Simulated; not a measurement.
# What PBE and CCSD(T) cost for ZnBHF

ZnBHF has 4 atoms, and is taken here as neutral and with spin multiplicity 2. A run at the CCSD(T)/def2-TZVPP level (140 basis functions) took 72 s, on 2 threads of an Arm Neoverse V1. Every run below took under five minutes.

Neighbour distances: Zn–B 2.23 Å, B–F 1.32 Å, B–H 1.21 Å. Single points, computed with an electronic-structure code. Settings: def2-TZVPP (140 functions); unrestricted. Each run used 2 threads of an Arm Neoverse V1.
- PBE-D4: 3.5 s; energy −1904.32188 hartree
- r²SCAN-D4: 9.0 s; energy −1904.64868 hartree
- B3LYP-D4: 3.6 s; energy −1904.78761 hartree
- PBE0-D4: 4.2 s; energy −1904.34286 hartree
- ωB97M-V: 13 s; energy −1904.58653 hartree
- CCSD(T) (11 frozen orbitals): 72 s; energy −1903.37702 hartree, correlation energy −0.81941 hartree

No ratio to PBE-D4 is drawn for the higher levels, because of different settings or searches for a lower state.

The CCSD(T) run was launched with `dft run in.yaml --threads 2 --pin off --events-out ev --progress --plain --max-ram 4352MiB`.

Times are wall-clock times, each measured once on a shared host, where other jobs can slow it. The times of the program are those of a development build of December 2026. Unless noted, its times include a search for a lower state from other starts. Results belong to these settings; their convergence is not shown here.
